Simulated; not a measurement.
# FeAl3: results and run times by method

The system is a crystal of composition FeAl3. A run at the r²SCAN level (4 atoms, 12×12×12 k mesh) needed 11 s, on 1 thread of an Arm Neoverse V2.

Cell: 4 atoms, space group Pm-3m, edges of 3.797 Å, angles of 90°, 13.68 Å³ per atom. Single points with forces and stress, computed with an electronic-structure code. Settings: a 12×12×12 k mesh. Each run used 1 thread of an Arm Neoverse V2.
- PBE (plane waves to 420 eV with PAW; spin-polarised; also populations): 27 s; no gap, pressure 0.0 GPa
- r²SCAN (plane waves to 500 eV with PAW; no spin polarisation): 11 s; no gap, pressure −3.2 GPa

No cost ratio is given, since the runs differ in settings.

The r²SCAN run was launched with `dft run input.yaml --threads 1 --pin off --max-ram 2560MiB --backend cpu --events-out ev --progress --plain --runs-dir out`.

Times are wall-clock times, each measured once on a shared host, where other jobs can slow it. The times of the program are those of a development build of December 2026. Some runs may not have reached the lowest state. The results hold for the settings shown, and need not be converged.
